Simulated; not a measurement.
# What HF and r²SCAN cost for AlBGeH4Cl2

AlBGeH4Cl2 (SMILES [BH3-][Ge+]([Cl])[AlH][Cl]) has 9 atoms, and is taken here as neutral and with spin multiplicity 1. A run at the r²SCAN-D4/def2-SVP level (120 basis functions) took 1.6 s, on 2 threads of an Intel Xeon 6975P-C (Granite Rapids). Every run below took under ten seconds.

Neighbour distances include: Ge–Cl 2.16 Å, Al–Ge 2.59 Å, B–Ge 2.11 Å, Al–Cl 2.02 Å. Single points, run with an electronic-structure code. Hardware for each run: 2 threads of an Intel Xeon 6975P-C (Granite Rapids).

| Method | Basis | Energy (hartree) | HOMO–LUMO gap (eV) | Wall time | Notes |
| --- | --- | --- | --- | --- | --- |
| r²SCAN-D4 | def2-SVP (120 functions) | −3266.39924 | 1.96 | 1.6 s | no search from other starts |
| HF | STO-3G (54 functions) | −3226.72838 | – | 0.22 s |  |

No ratio is drawn from the two times, since the runs differ in settings.

The r²SCAN-D4/def2-SVP run was launched with `dft run input.yaml --threads 2 --pin off --max-ram 4350MiB --events-out events.jsonl --progress --plain --runs-dir runs`.

Each time is the wall time of a single run on a shared host, where other jobs can slow it. The program was a development build of December 2026, and later builds may differ in speed. Unless noted, its times include a search for a lower state from other starts. Results belong to these settings; their convergence is not shown here.
